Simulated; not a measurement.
# C3H5F3Se: results and run times by method

C3H5F3Se (SMILES CC[Se]C(F)(F)F) has 12 atoms, and is taken here as neutral and with spin multiplicity 1. A run at the CCSD(T)/def2-SVP level (141 basis functions) took 36 s, on 4 threads of an Arm Neoverse V2.

Neighbour distances: C–Se 1.97 to 1.98 Å, C–F 1.34 to 1.35 Å, C–C 1.52 Å, C–H 1.11 Å. Single points, computed with an electronic-structure code. Each run used 4 threads of an Arm Neoverse V2.
- MP2 (def2-TZVPP, 304 functions; 15 frozen orbitals): 6.9 s; energy −2816.37398 hartree, correlation energy −1.52929 hartree
- CCSD(T) (def2-SVP, 141 functions; 15 frozen orbitals): 36 s; energy −2815.31636 hartree, correlation energy −1.27736 hartree

No ratio is drawn from the two times, since the runs differ in settings.

Another geometry was used too. Neighbour distances: C–Se 1.96 to 1.98 Å, C–F 1.33 Å, C–C 1.52 Å, C–H 1.09 Å. Single point, run with an electronic-structure code. Settings: def2-SVP (141 functions); no search from other starts. r²SCAN-D4 took 1.5 s on 4 threads of an Arm Neoverse V2. Result: energy −2817.60310 hartree.

The CCSD(T)/def2-SVP run was launched with `dft run input.yaml --threads 4 --pin off --max-ram 7830MiB --events-out events.jsonl --progress --plain --runs-dir runs`.

Each time is the wall time of a single run on a host shared with other jobs, which makes it rough. The program was a development build of December 2026, and later builds may differ in speed. Unless noted, its times include a search for a lower state from other starts. The results hold for the settings shown, and need not be converged.
